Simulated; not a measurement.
# How long does r²SCAN take for C3H9Y?

C3H9Y has 13 atoms, and is taken here as neutral and with spin multiplicity 1. A run at the r²SCAN-D4/def2-SVP level (118 basis functions) finished in 2.5 s, on 2 threads of an Arm Neoverse V2. Every run below took under ten seconds.

Neighbour distances: Y–C 2.69 Å, C–C 1.47 Å, Y–H 1.86 to 1.89 Å, C–H 1.09 to 1.10 Å. Single points, run with an electronic-structure code. Hardware for each run: 2 threads of an Arm Neoverse V2.

| Method | Basis | Energy (hartree) | HOMO–LUMO gap (eV) | Wall time | Notes |
| --- | --- | --- | --- | --- | --- |
| r²SCAN-D4 | def2-SVP (118 functions) | −157.71690 | 0.74 | 2.5 s | no search from other starts; core potential |
| HF | STO-3G (51 functions) | −3414.76522 | – | 0.34 s |  |

No ratio is drawn from the two times, since the runs differ in settings.

The r²SCAN-D4/def2-SVP run was launched with `dft run input.yaml --threads 2 --pin off --max-ram 5220MiB --events-out events.jsonl --progress --plain --runs-dir runs`.

Each time is the wall time of a single run on a host shared with other jobs, which makes it rough. The program was a development build of December 2026, and later builds may differ in speed. Unless noted, its times include a search for a lower state from other starts. The results hold for the settings shown, and need not be converged.
